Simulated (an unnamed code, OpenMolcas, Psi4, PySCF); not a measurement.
C2H6 at 15 levels of theory: results, times and hardware

C2H6 (SMILES CC) has 8 atoms, and is taken here as neutral and with spin multiplicity 3, which need not be its ground state. A run at the CCSD(T)/def2-SVPD level (88 basis functions) needed 98 s in the unnamed code, on 1 thread of an Arm Neoverse N1.

Neighbour distances: C–C 1.52 Å, C–H 1.09 Å. Single points, computed with the unnamed code. Settings: unrestricted.

Method    Basis                     Energy (hartree)  Correlation energy (hartree)  Wall time  Hardware                   Notes
PBE       def2-SVPD (88 functions)  −79.33173         –                             48 s       1 thread, Arm Neoverse N1
SVWN5     def2-SVPD (88 functions)  −78.67417         –                             22 s       1 thread, Arm Neoverse N1
r²SCAN    def2-SVPD (88 functions)  −79.38507         –                             87 s       1 thread, Arm Neoverse N1
HF        def2-SVPD (88 functions)  −78.82433         –                             24 s       1 thread, Arm Neoverse N1
B3LYP     def2-SVPD (88 functions)  −79.44711         –                             58 s       1 thread, Arm Neoverse N1
HSE06     def2-SVPD (88 functions)  −79.33003         –                             63 s       1 thread, Arm Neoverse N1
PBE0      def2-SVPD (88 functions)  −79.33464         –                             81 s       1 thread, Arm Neoverse N1
B2PLYP    def2-SVPD (88 functions)  −79.33025         –                             78 s       1 thread, Arm Neoverse N1  2 frozen orbitals
MP2       def2-SVPD (88 functions)  −79.12782         −0.30349                      20 s       1 thread, Arm Neoverse N1  2 frozen orbitals
RPA@PBE0  def2-SVPD (88 functions)  −79.32732         −0.52422                      91 s       1 thread, Arm Neoverse N1  2 frozen orbitals
CCSD(T)   def2-SVPD (88 functions)  −79.18701         −0.36268                      98 s       1 thread, Arm Neoverse N1  2 frozen orbitals
full CI   STO-3G (16 functions)     −77.87971         –                             2.3 min    1 thread, Arm Neoverse V1  2 frozen orbitals

No ratio to PBE/def2-SVPD is drawn for the higher levels, because of different hardware or settings or searches for a lower state. MP2/def2-SVPD gives 84 % of the correlation energy of CCSD(T)/def2-SVPD. The T1 diagnostic reaches 0.078, so coupled cluster is less dependable here than usual.

The geometry is the same as above. Single points, computed with Psi4 1.11. Settings: def2-SVPD (88 functions); unrestricted.

Method      Energy (hartree)  Correlation energy (hartree)  Hardware                                               Notes
SVWN5       −78.67416         –                             1 thread, Intel Xeon Platinum 8488C (Sapphire Rapids)  also forces
HF          −78.81401         –                             1 thread, Intel Xeon Platinum 8488C (Sapphire Rapids)  also forces
ωB97X-V     −79.39123         –                             1 thread, Intel Xeon Platinum 8488C (Sapphire Rapids)
DSD-PBEP86  −79.23769         –                             1 thread, Intel Xeon Platinum 8488C (Sapphire Rapids)  2 frozen orbitals
MP2         −79.14165         −0.32764                      1 thread, Intel Xeon Platinum 8488C (Sapphire Rapids)  2 frozen orbitals
MP3         −79.17041         −0.35640                      1 thread, Intel Xeon Platinum 8488C (Sapphire Rapids)  2 frozen orbitals
CCSD(T)     −79.18971         −0.37570                      1 thread, AMD EPYC 7R43 (Zen 3)                        2 frozen orbitals

MP2 gives 87 % of the correlation energy of CCSD(T).

The geometry is the same as above. Single points, run with PySCF 2.14.0. Settings: def2-SVPD (88 functions); unrestricted. Each run used 1 thread of an Arm Neoverse V1.

Method   Energy (hartree)  Correlation energy (hartree)  Notes
r²SCAN   −79.38507         –
PBE0     −79.33464         –
B2PLYP   −79.33025         –                             2 frozen orbitals
CCSD(T)  −79.18971         −0.37570                      2 frozen orbitals

The geometry is the same as above. Single points, computed with OpenMolcas 26.06. Settings: def2-SVPD (88 functions); unrestricted. Each one ran with 1 thread of an Arm Neoverse V1.

Method  Energy (hartree)
PBE     −79.33173
r²SCAN  −79.38506
HF      −78.81872
B3LYP   −79.44711

The CCSD(T)/def2-SVPD (unnamed code) run was launched with:
    dft run input.yaml --threads 1 --pin off --max-ram 3480MiB --events-out events.jsonl --progress --plain --runs-dir runs

Times are wall-clock times, each measured once on a host shared with other jobs, which makes it rough. The times of the unnamed code are those of a development build of December 2026. Unless noted, its times include a search for a lower state from other starts. Results belong to these settings; their convergence is not shown here.
